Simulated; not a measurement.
# The cost of calculations on C4H5B2Br

C4H5B2Br (SMILES BB1C=CC=C1Br) has 12 atoms, and is taken here as neutral and with spin multiplicity 1. A run at the r²SCAN-D4/def2-SVP level (141 basis functions) needed 7.8 s, on 2 threads of an AMD EPYC (Zen 3).

Neighbour distances include: C–Br 1.90 Å, C–C 1.34 to 1.47 Å, B–C 1.58 to 1.60 Å, B–B 1.61 Å. Single points, run with an electronic-structure code. Hardware for each run: 2 threads of an AMD EPYC (Zen 3).

| Method | Basis | Energy (hartree) | HOMO–LUMO gap (eV) | Wall time | Notes |
| --- | --- | --- | --- | --- | --- |
| r²SCAN-D4 | def2-SVP (141 functions) | −2778.58870 | 1.78 | 7.8 s | no search from other starts |
| HF | STO-3G (53 functions) | −2745.85183 | – | 1.4 s |  |

No cost ratio is given, since the runs differ in settings.

The r²SCAN-D4/def2-SVP run was launched with `dft run input.yaml --threads 2 --pin off --max-ram 5220MiB --events-out events.jsonl --progress --plain --runs-dir runs`.

Times are wall-clock times, each measured once on a host shared with other jobs, which makes it rough. The program was a development build of December 2026, and later builds may differ in speed. Unless noted, its times include a search for a lower state from other starts. Results belong to these settings; their convergence is not shown here.
